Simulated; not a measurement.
# How long does r²SCAN take for Si2NHOF?

Si2NHOF (SMILES [O][Si](F)N[Si]) has 6 atoms, and is taken here as neutral and with spin multiplicity 2. A run at the r²SCAN-D4/def2-SVP level (83 basis functions) took 8.4 s, on 1 thread of an Intel Xeon at 2.5 GHz (Skylake/Cascade Lake).

Neighbour distances: Si–F 1.60 Å, Si–O 1.50 Å, Si–N 1.69 to 1.78 Å, N–H 1.02 Å. Single points, run with an electronic-structure code. Settings: unrestricted. Hardware for each run: 1 thread of an Intel Xeon at 2.5 GHz (Skylake/Cascade Lake).

| Method | Basis | Energy (hartree) | Wall time | Notes |
| --- | --- | --- | --- | --- |
| r²SCAN-D4 | def2-SVP (83 functions) | −808.92841 | 8.4 s | no search from other starts |
| HF | STO-3G (34 functions) | −797.32783 | 3.9 s |  |

No cost ratio is given, since the runs differ in settings.

The r²SCAN-D4/def2-SVP run was launched with `dft run input.yaml --threads 1 --pin off --max-ram 2610MiB --events-out events.jsonl --progress --plain --runs-dir runs`.

Times are wall-clock times, each measured once on a host shared with other jobs, which makes it rough. The program was a development build of December 2026, and later builds may differ in speed. Unless noted, its times include a search for a lower state from other starts. The results hold for the settings shown, and need not be converged.
